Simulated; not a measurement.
# Timings for LiSi11HO24: PBE, HSE06 and more

The system is a supercell of composition LiSi11HO24 with a charge of −2 per cell. A run at the HSE06 level (37 atoms, 1×1×1 shifted k mesh) needed 9.7 s, on 8 threads of an AMD EPYC 9R45 (Zen 5), building on an earlier run. Every run below took under ten seconds.

Cell: 37 atoms, edges of 7.454, 7.454 and 10.042 Å, angles of 70.3°, 70.3° and 71.4°, 13.00 Å³ per atom. Single points with forces, run with an electronic-structure code. Settings: a 1×1×1 shifted k mesh; no spin polarisation. Each one ran with 8 threads of an AMD EPYC 9R45 (Zen 5).

| Method | Basis | Gap (eV) | Largest force (eV/Å) | Wall time | Notes |
| --- | --- | --- | --- | --- | --- |
| PBE | PAW (an earlier set), 550 eV | 4.37 | 0.027 | 1.6 s |  |
| r²SCAN | PAW (an earlier set), 500 eV | 4.94 | 0.538 | 2.5 s |  |
| HSE06 | PAW (an earlier set), 420 eV | 6.09 | 0.717 | 9.7 s | started from an earlier run; also populations and analysis of states |

No ratio to PBE is drawn for r²SCAN or HSE06, since the runs differ in settings.

The HSE06 run was launched with `dft run input.yaml --threads 8 --pin off --max-ram 19783MiB --backend cpu --events-out ev --progress --plain --runs-dir out`.

Times are wall-clock times, each measured once on a host shared with other jobs, which makes it rough. The times of the program are those of a development build of December 2026. Gaps lie between the cell's highest filled and lowest empty level on the k mesh. The 1×1×1 mesh is coarse, and a denser one would cost more. The results hold for the settings shown, and need not be converged.
